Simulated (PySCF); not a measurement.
# How long does PBE0 take for C5H10Se?

C5H10Se (SMILES C=CC[Se]CC) has 16 atoms, and is taken here as neutral and with spin multiplicity 1. A TDDFT calculation at the PBE0/def2-SVPD level (221 basis functions) finished in 24 s in PySCF, on 1 thread of an Intel Xeon 6975P-C (Granite Rapids). Every run below took under a minute.

Neighbour distances: C–Se 1.98 to 1.99 Å, C–C 1.32 to 1.52 Å, C–H 1.08 to 1.09 Å. TDDFT calculation with polarisability, run with PySCF 2.14.0 (with in-house routines). Settings: def2-SVPD (221 functions); density fitting. PBE0 (6 singlets and 2 triplets) took 24 s on 1 thread of an Intel Xeon 6975P-C (Granite Rapids). Result: lowest singlet excitation 4.17 eV, HOMO–LUMO gap 5.53 eV.

Another geometry was used too. Neighbour distances: C–Se 1.98 to 2.00 Å, C–C 1.32 to 1.52 Å, C–H 1.08 to 1.09 Å. NMR calculation with field gradients, run with PySCF 2.14.0 (with in-house routines). Settings: pcseg-1 (147 functions); density fitting. B97-2 took 30 s on 1 thread of an Arm Neoverse V1. Result: mean C shielding 122.5 ppm, mean H shielding 28.58 ppm, HOMO–LUMO gap 5.33 eV.

Times are wall-clock times, each measured once on a shared host, where other jobs can slow it. The results hold for the settings shown, and need not be converged.
